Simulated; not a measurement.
How long does r²SCAN take for C3H8B?

C3H8B (SMILES [BH3-][C+]([CH2])C) has 12 atoms, and is taken here as neutral and with spin multiplicity 2. A run at the r²SCAN-D4/def2-SVP level (96 basis functions) needed 2.7 s, on 2 threads of an Arm Neoverse V2. Every run below took under ten seconds.

Neighbour distances: C–C 1.33 to 1.49 Å, B–C 1.62 Å, C–H 1.08 to 1.09 Å, B–H 1.18 to 1.21 Å. Single points, run with an electronic-structure code. Settings: unrestricted. Each run used 2 threads of an Arm Neoverse V2.

Method     Basis                    Energy (hartree)  Wall time  Notes
r²SCAN-D4  def2-SVP (96 functions)  −143.66176        2.7 s      no search from other starts
HF         STO-3G (28 functions)    −141.09263        0.12 s

No cost ratio is given, since the runs differ in settings.

The r²SCAN-D4/def2-SVP run was launched with:
    dft run input.yaml --threads 2 --pin off --max-ram 4350MiB --events-out events.jsonl --progress --plain --runs-dir runs

Each time is the wall time of a single run on a shared host, where other jobs can slow it. The times of the program are those of a development build of December 2026. Unless noted, its times include a search for a lower state from other starts. Results belong to these settings; their convergence is not shown here.
